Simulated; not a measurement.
What LDA and CCSD(T) cost for C2H5AlO

C2H5AlO (SMILES C=C[O][AlH2]) has 9 atoms, and is taken here as neutral and with spin multiplicity 1. A run at the CCSD(T)/def2-TZVPP level (205 basis functions) finished in 73 s, on 2 threads of an Arm Neoverse V1.

Neighbour distances include: Al–O 1.70 Å, C–O 1.34 Å, C–C 1.33 Å, Al–H 1.57 to 1.58 Å. Single points, computed with an electronic-structure code. Each run used 2 threads of an Arm Neoverse V1.

Method      Basis                       Energy (hartree)  Correlation energy (hartree)  HOMO–LUMO gap (eV)  Dipole (D)  Wall time  Notes
LDA         def2-TZVPP (205 functions)  −394.60523        –                             3.60                –           1.4 s
revPBE-D4   def2-TZVPP (205 functions)  −396.86282        –                             3.63                –           2.3 s
B97M-V      def2-TZVPP (205 functions)  −396.87560        –                             3.92                –           10 s
r²SCAN-D4   def2-TZVPP (205 functions)  −396.83494        –                             4.14                0.97        5.5 s      also forces
HSE06-D4    def2-TZVPP (205 functions)  −396.64104        –                             4.72                –           3.5 s
PBE0-D4     def2-TZVPP (205 functions)  −396.65570        –                             5.49                –           3.2 s
r²SCAN0-D4  def2-TZVPP (205 functions)  −396.80994        –                             5.84                –           6.0 s
B2PLYP      def2-TZVPP (205 functions)  −396.71236        –                             –                   –           6.0 s      8 frozen orbitals
MP2         def2-QZVPP (391 functions)  −396.21011        −0.68335                      –                   –           22 s       8 frozen orbitals
RPA@PBE     def2-TZVPP (205 functions)  −396.52730        −1.06310                      –                   –           7.5 s      8 frozen orbitals
CCSD(T)     def2-TZVPP (205 functions)  −396.20873        −0.69672                      –                   –           73 s       8 frozen orbitals

With matching settings and hardware, B2PLYP/def2-TZVPP took about 4.1 times as long as LDA/def2-TZVPP, RPA@PBE/def2-TZVPP about 5.2 times and CCSD(T)/def2-TZVPP about 50 times. No ratio to LDA/def2-TZVPP is drawn for r²SCAN-D4/def2-TZVPP or MP2/def2-QZVPP, since the runs differ in settings.

The CCSD(T)/def2-TZVPP run was launched with:
    dft run in.yaml --threads 2 --pin off --events-out ev --progress --plain --max-ram 4352MiB

Times are wall-clock times, each measured once on a host shared with other jobs, which makes it rough. The program was a development build of December 2026, and later builds may differ in speed. Unless noted, its times include a search for a lower state from other starts. The results hold for the settings shown, and need not be converged.
